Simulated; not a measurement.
# What LDA and CCSD(T) cost for CH5NSSi

CH5NSSi (SMILES C1N[SiH2]S1) has 9 atoms, and is taken here as neutral and with spin multiplicity 1. A run at the CCSD(T)/def2-TZVPP level (216 basis functions) needed 65 s, on 2 threads of an Arm Neoverse V2. Every run below took under five minutes.

Neighbour distances include: Si–S 2.13 Å, C–S 1.85 Å, Si–N 1.72 Å, C–N 1.45 Å. Single points, computed with an electronic-structure code. Each run used 2 threads of an Arm Neoverse V2.

| Method | Basis | Energy (hartree) | Correlation energy (hartree) | HOMO–LUMO gap (eV) | Dipole (D) | Wall time | Notes |
| --- | --- | --- | --- | --- | --- | --- | --- |
| LDA | def2-TZVPP (216 functions) | −780.27356 | – | 4.14 | – | 1.6 s |  |
| revPBE-D4 | def2-TZVPP (216 functions) | −783.49222 | – | 4.39 | – | 2.4 s |  |
| B97M-V | def2-TZVPP (216 functions) | −783.44760 | – | 4.92 | – | 11 s |  |
| r²SCAN-D4 | def2-TZVPP (216 functions) | −783.52367 | – | 4.94 | 2.21 | 6.0 s | also forces |
| CAM-B3LYP-D4 | def2-TZVPP (216 functions) | −783.60574 | – | 8.73 | – | 3.4 s |  |
| HSE06-D4 | def2-TZVPP (216 functions) | −783.24706 | – | 5.65 | – | 3.5 s |  |
| PBE0-D4 | def2-TZVPP (216 functions) | −783.26670 | – | 6.42 | – | 3.2 s |  |
| PBE-QIDH | def2-TZVPP (216 functions) | −783.07711 | – | – | – | 6.0 s | 12 frozen orbitals |
| MP2 | def2-QZVPP (404 functions) | −782.52059 | −0.72029 | – | – | 19 s | 12 frozen orbitals |
| RPA@PBE | def2-TZVPP (216 functions) | −782.85118 | −1.12569 | – | – | 4.9 s | 12 frozen orbitals |
| CCSD(T) | def2-TZVPP (216 functions) | −782.51764 | −0.74231 | – | – | 65 s | 12 frozen orbitals |

At the same numerical settings on the same kind of machine, PBE-QIDH/def2-TZVPP took about 3.9 times as long as LDA/def2-TZVPP, RPA@PBE/def2-TZVPP about 3.2 times and CCSD(T)/def2-TZVPP about 42 times. No ratio to LDA/def2-TZVPP is drawn for r²SCAN-D4/def2-TZVPP or MP2/def2-QZVPP, since the runs differ in settings.

The CCSD(T)/def2-TZVPP run was launched with `dft run in.yaml --threads 2 --pin off --events-out ev --progress --plain --max-ram 4352MiB`.

Each time is the wall time of a single run on a shared host, where other jobs can slow it. The program was a development build of December 2026, and later builds may differ in speed. Unless noted, its times include a search for a lower state from other starts. Results belong to these settings; their convergence is not shown here.
